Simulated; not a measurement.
# What PBE and r²SCAN cost for IrRh2

The system is a crystal of composition IrRh2. A run at the r²SCAN level (6 atoms, 18×18×4 k mesh) needed 43 s, on 4 threads of an Arm Neoverse V2.

Cell: 6 atoms, space group P6_3/mmc, edges of 2.732, 2.732 and 13.224 Å, angles of 90°, 90° and 120°, 14.24 Å³ per atom. Single points with forces and stress, run with an electronic-structure code. Settings: no spin polarisation. Hardware for each run: 4 threads of an Arm Neoverse V2.
- PBE (plane waves to 420 eV with PAW; 6×6×2 mesh): 0.91 s; no gap, pressure 0.4 GPa, largest force 0.078 eV/Å
- r²SCAN (plane waves to 500 eV with PAW; 18×18×4 mesh; also bands on a path, DOS, Bader charges and populations): 43 s; no gap, pressure −6.6 GPa, largest force 0.046 eV/Å

No ratio is drawn from the two times, since the runs differ in settings.

The r²SCAN run was launched with `dft run input.yaml --threads 4 --pin off --max-ram 8192MiB --backend cpu --events-out ev --progress --plain --runs-dir out`.

Times are wall-clock times, each measured once on a host shared with other jobs, which makes it rough. The program was a development build of December 2026, and later builds may differ in speed. Results belong to these settings; their convergence is not shown here.
